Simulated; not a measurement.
Timings for C2H6OSi: PBE, CCSD(T) and more

C2H6OSi has 10 atoms, and is taken here as neutral and with spin multiplicity 1. A run at the CCSD(T)/def2-TZVPP level (219 basis functions) needed 42 s, on 4 threads of an Arm Neoverse V2.

Neighbour distances include: Si–C 1.90 Å, C–O 1.28 Å, C–C 1.41 Å, Si–H 1.48 Å. No bond of normal length joins H and C2H5OSi, which come within 1.29 Å. The geometry comes from a search for a transition state. Single points, computed with an electronic-structure code. Each run used 4 threads of an Arm Neoverse V2.

Method     Basis                       Energy (hartree)  Correlation energy (hartree)  HOMO–LUMO gap (eV)  Wall time  Notes
LDA        def2-TZVPP (219 functions)  −442.04349        –                             –                   0.75 s
PBE-D4     def2-TZVPP (219 functions)  −444.16030        –                             –                   1.2 s
B97M-V     def2-TZVPP (219 functions)  −444.38589        –                             –                   4.0 s
r²SCAN-D4  def2-TZVPP (219 functions)  −444.37513        –                             –                   2.1 s
HF         STO-3G (30 functions)       −437.54624        –                             –                   0.10 s
B3LYP-D4   def2-TZVPP (219 functions)  −444.52365        –                             –                   1.4 s
PBE0-D4    def2-TZVPP (219 functions)  −444.18823        –                             4.91                1.4 s
ωB97M-V    def2-TZVPP (219 functions)  −444.39301        –                             –                   4.8 s
B2PLYP     def2-TZVPP (219 functions)  −444.23883        –                             –                   2.8 s      8 frozen orbitals
MP2        def2-QZVPP (421 functions)  −443.73022        −0.76642                      –                   10 s       8 frozen orbitals
RPA@PBE    def2-TZVPP (219 functions)  −444.08358        −1.19231                      –                   2.6 s      8 frozen orbitals
CCSD(T)    def2-TZVPP (219 functions)  −443.73014        −0.78238                      –                   42 s       8 frozen orbitals

With matching settings and hardware, B2PLYP/def2-TZVPP took about 2.3 times as long as PBE-D4/def2-TZVPP, RPA@PBE/def2-TZVPP about 2.2 times and CCSD(T)/def2-TZVPP about 35 times. No ratio to PBE-D4/def2-TZVPP is drawn for MP2/def2-QZVPP, since the runs differ in settings.

The CCSD(T)/def2-TZVPP run was launched with:
    dft run in.yaml --threads 4 --pin off --events-out ev --progress --plain --max-ram 9574MiB

Times are wall-clock times, each measured once on a host shared with other jobs, which makes it rough. The times of the program are those of a development build of December 2026. Unless noted, its times include a search for a lower state from other starts. Results belong to these settings; their convergence is not shown here.
